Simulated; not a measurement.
# What BLYP and CCSD(T) cost for C3H6FNSi

C3H6FNSi (SMILES CC[Si]1(F)C=N1) has 12 atoms, and is taken here as neutral and with spin multiplicity 1. A run at the CCSD(T)/def2-TZVPP level (281 basis functions) finished in 2.5 min, on 4 threads of an Intel Xeon Platinum 8375C (Ice Lake). Every run below took under five minutes.

Neighbour distances include: Si–F 1.59 Å, Si–N 1.76 Å, Si–C 1.76 to 1.85 Å, C–N 1.29 Å. Single points, run with an electronic-structure code. Each run used 4 threads of an Intel Xeon Platinum 8375C (Ice Lake).

| Method | Basis | Energy (hartree) | Correlation energy (hartree) | HOMO–LUMO gap (eV) | Dipole (D) | Wall time | Notes |
| --- | --- | --- | --- | --- | --- | --- | --- |
| BLYP-D4 | def2-TZVPP (281 functions) | −562.09951 | – | 3.32 | – | 2.0 s |  |
| revPBE-D4 | def2-TZVPP (281 functions) | −562.04437 | – | 3.32 | – | 1.9 s |  |
| B97M-V | def2-TZVPP (281 functions) | −562.05127 | – | 3.94 | – | 7.0 s |  |
| r²SCAN-D4 | def2-TZVPP (281 functions) | −561.99690 | – | 3.72 | 2.65 | 4.0 s | also forces |
| CAM-B3LYP-D4 | def2-TZVPP (281 functions) | −562.06283 | – | 8.36 | – | 3.1 s |  |
| HSE06-D4 | def2-TZVPP (281 functions) | −561.72426 | – | 4.95 | – | 3.1 s |  |
| PBE0-D4 | def2-TZVPP (281 functions) | −561.74508 | – | 5.74 | – | 2.7 s |  |
| PBE-QIDH | def2-TZVPP (281 functions) | −561.61523 | – | – | – | 6.0 s | 10 frozen orbitals |
| MP2 | def2-QZVPP (535 functions) | −561.22302 | −1.13659 | – | – | 22 s | 10 frozen orbitals |
| RPA@PBE | def2-TZVPP (281 functions) | −561.69335 | −1.69583 | – | – | 4.8 s | 10 frozen orbitals |
| CCSD(T) | def2-TZVPP (281 functions) | −561.20325 | −1.13876 | – | – | 2.5 min | 10 frozen orbitals |

With matching settings and hardware, PBE-QIDH/def2-TZVPP took about 3.0 times as long as BLYP-D4/def2-TZVPP, RPA@PBE/def2-TZVPP about 2.4 times and CCSD(T)/def2-TZVPP about 76 times. No ratio to BLYP-D4/def2-TZVPP is drawn for r²SCAN-D4/def2-TZVPP or MP2/def2-QZVPP, since the runs differ in settings.

The CCSD(T)/def2-TZVPP run was launched with `dft run in.yaml --threads 4 --pin off --events-out ev --progress --plain --max-ram 10444MiB`.

Times are wall-clock times, each measured once on a shared host, where other jobs can slow it. The program was a development build of December 2026, and later builds may differ in speed. Unless noted, its times include a search for a lower state from other starts. Results belong to these settings; their convergence is not shown here.
